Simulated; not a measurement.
# The cost of calculations on C6H3FO3

C6H3FO3 (SMILES O=C1C=CC(=O)C(F)=C1O) has 13 atoms, and is taken here as neutral and with spin multiplicity 1. A run at the CCSD(T)/def2-SVP level (155 basis functions) finished in 3.5 min, on 2 threads of an Intel Xeon at 2.5 GHz (Skylake/Cascade Lake).

Neighbour distances include: C–F 1.33 Å, C–O 1.22 to 1.33 Å, C–C 1.35 to 1.50 Å, O–H 0.98 Å. Single points, computed with an electronic-structure code. Hardware for each run: 2 threads of an Intel Xeon at 2.5 GHz (Skylake/Cascade Lake).

| Method | Basis | Energy (hartree) | Correlation energy (hartree) | Wall time | Notes |
| --- | --- | --- | --- | --- | --- |
| MP2 | def2-TZVPP (352 functions) | −555.00903 | −1.84943 | 73 s | 10 frozen orbitals |
| CCSD(T) | def2-SVP (155 functions) | −554.06999 | −1.57080 | 3.5 min | 10 frozen orbitals |

No ratio is drawn from the two times, since the runs differ in settings.

Another geometry was used too. Neighbour distances include: C–F 1.34 Å, C–O 1.21 to 1.33 Å, C–C 1.33 to 1.49 Å, O–H 0.98 Å. Single point, run with an electronic-structure code. Settings: def2-SVP (155 functions); no search from other starts. r²SCAN-D4 took 10 s on 2 threads of an Intel Xeon at 2.5 GHz (Skylake/Cascade Lake). Result: energy −555.22450 hartree, HOMO–LUMO gap 1.94 eV.

The CCSD(T)/def2-SVP run was launched with `dft run input.yaml --threads 2 --pin off --max-ram 5220MiB --events-out events.jsonl --progress --plain --runs-dir runs`.

Times are wall-clock times, each measured once on a host shared with other jobs, which makes it rough. The times of the program are those of a development build of December 2026. Unless noted, its times include a search for a lower state from other starts. Results belong to these settings; their convergence is not shown here.
